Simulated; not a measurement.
# The cost of calculations on CH2InN

CH2InN (SMILES N=[CH][In]) has 5 atoms, and is taken here as neutral and with spin multiplicity 1. A run at the CCSD(T)/def2-TZVPP level (140 basis functions) finished in 41 s, on 1 thread of an Intel Xeon at 2.5 GHz (Skylake/Cascade Lake). Every run below took under a minute.

Neighbour distances: In–C 2.29 Å, C–N 1.29 Å, N–H 1.05 Å, C–H 1.10 Å. Single points, computed with an electronic-structure code. Each run used 1 thread of an Intel Xeon at 2.5 GHz (Skylake/Cascade Lake).
- r²SCAN-D4 (def2-SVP, 64 functions; no search from other starts; core potential): 2.5 s; energy −284.08700 hartree
- HF (STO-3G, 39 functions): 1.2 s; energy −5775.06389 hartree

No ratio is drawn from the two times, since the runs differ in settings.

Another geometry was used too. Neighbour distances: In–C 2.30 Å, C–N 1.29 Å, N–H 1.06 Å, C–H 1.12 Å. Single point, run with an electronic-structure code. Settings: def2-TZVPP (140 functions); core potential. CCSD(T) (6 frozen orbitals) took 41 s on 1 thread of an Intel Xeon at 2.5 GHz (Skylake/Cascade Lake). Result: energy −283.35178 hartree, correlation energy −0.66756 hartree.

The CCSD(T)/def2-TZVPP run was launched with `dft run input.yaml --threads 1 --pin off --max-ram 2610MiB --events-out events.jsonl --progress --plain --runs-dir runs`.

Times are wall-clock times, each measured once on a shared host, where other jobs can slow it. The program was a development build of December 2026, and later builds may differ in speed. Unless noted, its times include a search for a lower state from other starts. Results belong to these settings; their convergence is not shown here.
